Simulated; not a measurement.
Ga32Bi3As29 at 2 levels of theory: results, times and hardware

The system is a periodic cell of composition Ga32Bi3As29. A run at the HSE06 level (64 atoms, 1×1×1 k mesh) took 37 s, on one NVIDIA GB200 GPU and 8 threads of an Arm Neoverse V2. Every run below took under a minute.

Cell: 64 atoms, space group P1, edges of 11.440 Å, angles of 90°, 23.39 Å³ per atom. Single point with forces, populations and analysis of states, computed with an electronic-structure code. Settings: plane waves to 420 eV with PAW; a 1×1×1 k mesh; no spin polarisation. HSE06 took 37 s on one NVIDIA GB200 GPU and 8 threads of an Arm Neoverse V2. Result: gap 0.93 eV, largest force 0.158 eV/Å.

Starting cell: 64 atoms, space group P1, edges of 11.442 Å, angles of 90°, 23.41 Å³ per atom. Relaxation of the atoms and part of the cell, computed with an electronic-structure code. Further output: populations. Settings: plane waves to 420 eV with PAW; a 1×1×1 shifted k mesh; no spin polarisation; symmetry off. PBEsol took 5.4 s on one NVIDIA GB200 GPU and 8 threads of an Arm Neoverse V2. Result: relaxed volume 23.39 Å³/atom, gap 0.86 eV.

The HSE06 run was launched with:
    dft run in.yaml --threads 8 --pin off --max-ram 118750MiB --runs-dir r --events-out ev --progress --plain --backend cuda --devices 0, --max-vram 170GiB

Each time is the wall time of a single run on a shared host, where other jobs can slow it. Other jobs may have used the GPU too. The times of the program are those of a development build of December 2026. Gaps are read on the k mesh, which can miss the band edges. The results hold for the settings shown, and need not be converged.
